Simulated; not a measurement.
# The cost of calculations on Au4H5

Au4H5 has 9 atoms, and is taken here as neutral and with spin multiplicity 2. A run at the RPA@PBE/def2-TZVP level (190 basis functions) needed 16 s, on 4 threads of an Arm Neoverse V2, building on an earlier run. Every run below took under a minute.

Neighbour distances: Au–Au 2.73 to 2.87 Å, Au–H 1.57 to 1.83 Å. Single points, run with an electronic-structure code. Settings: def2-TZVP (190 functions); unrestricted; no search from other starts; core potential; started from an earlier run. Each one ran with 4 threads of an Arm Neoverse V2.

| Method | Energy (hartree) | Correlation energy (hartree) | Dipole (D) | Wall time | Notes |
| --- | --- | --- | --- | --- | --- |
| PBE-D4 | −546.16869 | – | 1.60 | 6.5 s | also forces |
| r²SCAN-D4 | −546.24389 | – | – | 13 s |  |
| HSE06-D4 | −545.96289 | – | – | 11 s |  |
| PBE0-D4 | −545.96520 | – | – | 11 s |  |
| ωB97X-V | −545.82000 | – | – | 26 s |  |
| MP2 | −543.89099 | −1.87941 | – | 8.5 s | no frozen orbitals |
| RPA@PBE | −544.32097 | −2.41688 | – | 16 s | no frozen orbitals |

No ratio to PBE-D4 is drawn for the higher levels, since the runs differ in settings.

The RPA@PBE run was launched with `dft run in.yaml --threads 4 --pin off --events-out ev --progress --plain --max-ram 4787MiB`.

Times are wall-clock times, each measured once on a shared host, where other jobs can slow it. The times of the program are those of a development build of December 2026. The results hold for the settings shown, and need not be converged.
